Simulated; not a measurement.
The cost of calculations on Nb3

Nb3 has 3 atoms, and is taken here with a charge of −1 and with spin multiplicity 3, which need not be its ground state. A run at the RPA@PBE/def2-TZVPD level (120 basis functions) took 6.5 s, on 4 threads of an Arm Neoverse V1, building on an earlier run.

Neighbour distances: Nb–Nb 2.16 to 2.50 Å. Single points, computed with an electronic-structure code. Settings: def2-TZVPD (120 functions); unrestricted; core potential; started from an earlier run. Hardware for each run: 4 threads of an Arm Neoverse V1.

Method     Energy (hartree)  Correlation energy (hartree)  Wall time  Notes
BLYP-D4    −170.75449        –                             4.3 s      no search from other starts
PBE-D4     −170.89883        –                             3.6 s      no search from other starts
r²SCAN-D4  −170.87305        –                             21 s       no search from other starts
BHLYP-D4   −170.39174        –                             14 s       no search from other starts
PBE0-D4    −170.73705        –                             23 s
ωB97M-V    −170.42744        –                             69 s       no search from other starts
PBE-QIDH   −170.46525        –                             11 s       no frozen orbitals; no search from other starts
RPA@PBE    −170.43427        −1.73274                      6.5 s      no frozen orbitals; no search from other starts

No ratio to PBE-D4 is drawn for the higher levels, because of different settings or a start from an earlier run. The highest filled level lies above zero in at least one run, where the extra charge is then held only by the finite basis. ⟨S²⟩ of the unrestricted determinant reaches 4.50, against 2.00 for a pure spin state.

The RPA@PBE run was launched with:
    dft run in.yaml --threads 4 --pin off --events-out ev --progress --plain --max-ram 3916MiB

Each time is the wall time of a single run on a shared host, where other jobs can slow it. The times of the program are those of a development build of December 2026. Unless noted, its times include a search for a lower state from other starts. The results hold for the settings shown, and need not be converged.
